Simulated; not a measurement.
Na32CF31 at 2 levels of theory: results, times and hardware

The system is a supercell of composition Na32CF31 with a charge of −1 per cell. A run at the HSE06 level (64 atoms, 1×1×1 shifted k mesh) finished in 39 s, on one NVIDIA GB300 GPU and 8 threads of an Arm Neoverse V2. Every run below took under a minute.

Cell: 64 atoms, edges of 9.260 Å, angles of 90°, 12.41 Å³ per atom. Single point with forces, populations and analysis of states, run with an electronic-structure code. Settings: plane waves to 420 eV with PAW; a 1×1×1 shifted k mesh; spin-polarised; symmetry off. HSE06 took 39 s on one NVIDIA GB300 GPU and 8 threads of an Arm Neoverse V2. Result: gap 2.11 eV, largest force 0.063 eV/Å, net moment 2.00 μB.

Starting cell: 64 atoms, edges of 9.260 Å, angles of 90°, 12.41 Å³ per atom. Its atoms' positions may differ from those above. Relaxation of the atoms, run with an electronic-structure code. Further output: populations. Settings: plane waves to 420 eV with PAW; a 1×1×1 shifted k mesh; no spin polarisation; symmetry off. PBEsol took 34 s on one NVIDIA H100 GPU and 2 threads of an AMD EPYC 7R13 (Zen 3). Result: no gap.

The HSE06 run was launched with:
    dft run in.yaml --threads 8 --pin off --max-ram 118750MiB --runs-dir r --events-out ev --progress --plain --backend cuda --devices 0,

Each time is the wall time of a single run on a host shared with other jobs, which makes it rough. Other jobs may have used the GPU too. The times of the program are those of a development build of December 2026. With spin, its times can include a search for a lower state. Gaps lie between the cell's highest filled and lowest empty level on the k mesh. The 1×1×1 mesh is coarse, and a denser one would cost more. Results belong to these settings; their convergence is not shown here.
